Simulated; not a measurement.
# Zn36NHO35 at 3 levels of theory: results, times and hardware

The system is a supercell of composition Zn36NHO35 with a charge of −1 per cell. A run at the HSE06 level (73 atoms, 1×1×1 k mesh) needed 4.5 min, on 8 threads of an Arm Neoverse V2, building on an earlier run. Every run below took under ten minutes.

Cell: 73 atoms, edges of 9.840, 9.840 and 10.588 Å, angles of 90°, 90° and 120°, 12.16 Å³ per atom. Single points with forces, computed with an electronic-structure code. Settings: spin-polarised; total moment held. Each run used 8 threads of an Arm Neoverse V2.

| Method | Basis | k mesh | Gap (eV) | Largest force (eV/Å) | Net moment (μB) | Wall time | Notes |
| --- | --- | --- | --- | --- | --- | --- | --- |
| PBE | PAW (an earlier set), 420 eV | 2×2×2 shifted | none | 0.162 | 1.00 | 3.2 min | started from an earlier run; also populations, field gradients and analysis of states |
| r²SCAN | PAW (an earlier set), 500 eV | 2×2×2 shifted | none | 0.175 | 1.00 | 5.3 min |  |
| HSE06 | PAW (an earlier set), 420 eV | 1×1×1 | 0.30 | 0.389 | 1.00 | 4.5 min | started from an earlier run; also populations, field gradients and analysis of states |

No ratio to PBE is drawn for r²SCAN or HSE06, since the runs differ in settings. At one k point in this cell, the results of HSE06 may be off.

The HSE06 run was launched with `dft run input.yaml --threads 8 --pin off --max-ram 19783MiB --backend cpu --events-out ev --progress --plain --runs-dir out`.

Each time is the wall time of a single run on a host shared with other jobs, which makes it rough. The program was a development build of December 2026, and later builds may differ in speed. With spin, its times can include a search for a lower state. Gaps lie between the cell's highest filled and lowest empty level on the k mesh. The 1×1×1 mesh is coarse, and a denser one would cost more. Results belong to these settings; their convergence is not shown here.
